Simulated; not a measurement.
# MgZr31O63: results and run times by method

The system is a supercell of composition MgZr31O63 with a charge of −1 per cell. A run at the HSE06 level (95 atoms, 1×1×1 k mesh) took 9.2 min, on 8 threads of an Arm Neoverse V1, building on an earlier run. Every run below took under ten minutes.

Cell: 95 atoms, edges of 10.379, 10.483 and 10.758 Å, angles of 90°, 99.7° and 90°, 12.15 Å³ per atom. Single points with forces, computed with an electronic-structure code. Settings: a 1×1×1 k mesh; spin-polarised; total moment held. Hardware for each run: 8 threads of an Arm Neoverse V1.

| Method | Basis | Gap (eV) | Largest force (eV/Å) | Net moment (μB) | Wall time | Notes |
| --- | --- | --- | --- | --- | --- | --- |
| PBE | PAW (an earlier set), 420 eV | 0.85 | 0.032 | 1.00 | 14 s | started from an earlier run |
| r²SCAN | PAW (an earlier set), 500 eV | 1.21 | 0.127 | 1.00 | 62 s |  |
| HSE06 | PAW (an earlier set), 420 eV | 1.79 | 0.322 | 1.00 | 9.2 min | started from an earlier run; also populations, field gradients and analysis of states |

No ratio to PBE is drawn for r²SCAN or HSE06, since the runs differ in settings. The gap is 0.94 eV wider with HSE06 than with PBE.

The HSE06 run was launched with `dft run input.yaml --threads 8 --pin off --max-ram 19783MiB --backend cpu --events-out ev --progress --plain --runs-dir out`.

Each time is the wall time of a single run on a shared host, where other jobs can slow it. The program was a development build of December 2026, and later builds may differ in speed. With spin, its times can include a search for a lower state. Gaps lie between the cell's highest filled and lowest empty level on the k mesh. The results hold for the settings shown, and need not be converged.
